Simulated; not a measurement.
# Timings for C6H14S: PBE, CCSD(T) and more

C6H14S (SMILES CCCC(C)(C)S) has 21 atoms, and is taken here as neutral and with spin multiplicity 1. A run at the CCSD(T)/cc-pVDZ level (166 basis functions) finished in 86 s, on 4 threads of an Arm Neoverse V1. Every run below took under five minutes.

Neighbour distances: C–S 1.86 Å, C–C 1.53 to 1.54 Å, S–H 1.34 Å, C–H 1.09 to 1.10 Å. Single points, computed with an electronic-structure code. Each run used 4 threads of an Arm Neoverse V1.

| Method | Basis | Energy (hartree) | Dipole (D) | Wall time | Notes |
| --- | --- | --- | --- | --- | --- |
| PBE-D4 | def2-TZVPP | −634.87074 | 1.54 | 10 s | also forces |
| r²SCAN-D4 | def2-TZVPP | −635.19568 | 1.63 | 16 s | also forces |
| B3LYP-D4 | def2-TZVPP | −635.42764 | 1.54 | 25 s | also forces |
| PBE0-D4 | def2-TZVPP | −634.95035 | 1.60 | 25 s | also forces |
| ωB97M-V | def2-TZVPP | −635.20581 | 1.53 | 45 s | also forces |
| B2PLYP | def2-TZVPP | −635.00750 | – | 31 s |  |
| MP2 | cc-pVTZ (404 functions) | −634.24218 | – | 22 s |  |
| CCSD(T) | cc-pVDZ (166 functions) | −634.06070 | – | 86 s |  |

At the same numerical settings on the same kind of machine, r²SCAN-D4/def2-TZVPP took about 1.6 times as long as PBE-D4/def2-TZVPP, and ωB97M-V/def2-TZVPP about 4.4 times. No ratio to PBE-D4/def2-TZVPP is drawn for B2PLYP/def2-TZVPP, MP2/cc-pVTZ or CCSD(T)/cc-pVDZ, since the runs differ in settings.

The CCSD(T)/cc-pVDZ run was launched with `dft run input.yaml --threads 4 --pin off --max-ram 11264MiB --backend cpu --events-out ev --progress --plain --runs-dir out`.

Each time is the wall time of a single run on a shared host, where other jobs can slow it. The program was a development build of December 2026, and later builds may differ in speed. Unless noted, its times include a search for a lower state from other starts. The results hold for the settings shown, and need not be converged.
